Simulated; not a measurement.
# Ge3Se3: results and run times by method

Ge3Se3 has 6 atoms, and is taken here as neutral and with spin multiplicity 1. A run at the MP2/def2-TZVP level (288 basis functions) needed 21 s, on 4 threads of an Arm Neoverse V2, building on an earlier run. Every run below took under a minute.

Neighbour distances: Ge–Se 2.32 to 2.63 Å. Single points, computed with an electronic-structure code. Settings: def2-TZVP (288 functions); no search from other starts; started from an earlier run. Each run used 4 threads of an Arm Neoverse V2.
- PBE-D4 (also forces): 8.0 s; energy −13433.89782 hartree, HOMO–LUMO gap 2.18 eV, dipole 1.14 D
- r²SCAN-D4: 14 s; energy −13435.82364 hartree, HOMO–LUMO gap 2.36 eV
- B3LYP-D4: 16 s; energy −13436.14077 hartree, HOMO–LUMO gap 3.27 eV
- PBE0-D4: 20 s; energy −13434.26138 hartree, HOMO–LUMO gap 3.58 eV
- ωB97X-V: 30 s; energy −13434.60858 hartree, HOMO–LUMO gap 7.23 eV
- MP2 (54 frozen orbitals): 21 s; energy −13427.30454 hartree, correlation energy −1.50216 hartree

No ratio to PBE-D4 is drawn for the higher levels, since the runs differ in settings.

The MP2 run was launched with `dft run in.yaml --threads 4 --pin off --events-out ev --progress --plain --max-ram 8704MiB`.

Each time is the wall time of a single run on a shared host, where other jobs can slow it. The times of the program are those of a development build of December 2026. The results hold for the settings shown, and need not be converged.
